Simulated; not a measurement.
# How long does CCSD(T) take for CH4AlCl?

CH4AlCl has 7 atoms, and is taken here with a charge of +1 and with spin multiplicity 2. A run at the CCSD(T)/def2-TZVPP level (171 basis functions) took 1.8 min, on 2 threads of an Arm Neoverse V1. Every run below took under five minutes.

Neighbour distances: C–Cl 1.79 Å, Al–C 1.97 Å, Al–H 1.58 to 1.59 Å, C–H 1.09 Å. Single points, run with an electronic-structure code. Settings: unrestricted. Each run used 2 threads of an Arm Neoverse V1.

| Method | Basis | Energy (hartree) | Correlation energy (hartree) | Wall time | Notes |
| --- | --- | --- | --- | --- | --- |
| PBE-D4 | def2-TZVPP (171 functions) | −742.42221 | – | 8.0 s |  |
| r²SCAN-D4 | def2-TZVPP (171 functions) | −742.71495 | – | 17 s |  |
| B3LYP-D4 | def2-TZVPP (171 functions) | −742.84597 | – | 9.0 s |  |
| PBE0-D4 | def2-TZVPP (171 functions) | −742.47918 | – | 7.0 s |  |
| ωB97M-V | def2-TZVPP (171 functions) | −742.71874 | – | 29 s |  |
| B2PLYP | def2-TZVPP (171 functions) | −742.50510 | – | 15 s | 11 frozen orbitals |
| MP2 | def2-QZVPP (317 functions) | −741.75774 | −0.45283 | 62 s | 11 frozen orbitals |
| CCSD(T) | def2-TZVPP (171 functions) | −741.77151 | −0.48893 | 1.8 min | 11 frozen orbitals |

No ratio to PBE-D4/def2-TZVPP is drawn for the higher levels, because of different settings or searches for a lower state.

The CCSD(T)/def2-TZVPP run was launched with `dft run in.yaml --threads 2 --pin off --events-out ev --progress --plain --max-ram 4352MiB`.

Each time is the wall time of a single run on a host shared with other jobs, which makes it rough. The times of the program are those of a development build of December 2026. Unless noted, its times include a search for a lower state from other starts. Results belong to these settings; their convergence is not shown here.
